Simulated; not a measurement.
CH4AlSi at 6 levels of theory: results, times and hardware

CH4AlSi (SMILES [CH]=[SiH][AlH2]) has 7 atoms, and is taken here as neutral and with spin multiplicity 2. A run at the CCSD(T)/def2-TZVPP level (171 basis functions) took 74 s, on 2 threads of an Arm Neoverse V1. Every run below took under five minutes.

Neighbour distances include: Al–Si 2.42 Å, Si–C 1.69 Å, Si–H 1.49 Å, Al–H 1.58 to 1.59 Å. Single points, computed with an electronic-structure code. Settings: def2-TZVPP (171 functions); unrestricted. Hardware for each run: 2 threads of an Arm Neoverse V1.

Method     Energy (hartree)  Correlation energy (hartree)  Wall time  Notes
PBE-D4     −571.97789        –                             4.3 s
r²SCAN-D4  −572.24140        –                             9.0 s
B3LYP-D4   −572.37572        –                             5.5 s
PBE0-D4    −572.03164        –                             6.0 s
ωB97M-V    −572.24677        –                             17 s
CCSD(T)    −571.34028        −0.37781                      74 s       11 frozen orbitals

No ratio to PBE-D4 is drawn for the higher levels, because of different settings or searches for a lower state. ⟨S²⟩ of the unrestricted determinant reaches 1.33, against 0.75 for a pure spin state. The T1 diagnostic reaches 0.059, so coupled cluster is less dependable here than usual.

The CCSD(T) run was launched with:
    dft run in.yaml --threads 2 --pin off --events-out ev --progress --plain --max-ram 4352MiB

Times are wall-clock times, each measured once on a host shared with other jobs, which makes it rough. The times of the program are those of a development build of December 2026. Unless noted, its times include a search for a lower state from other starts. The results hold for the settings shown, and need not be converged.
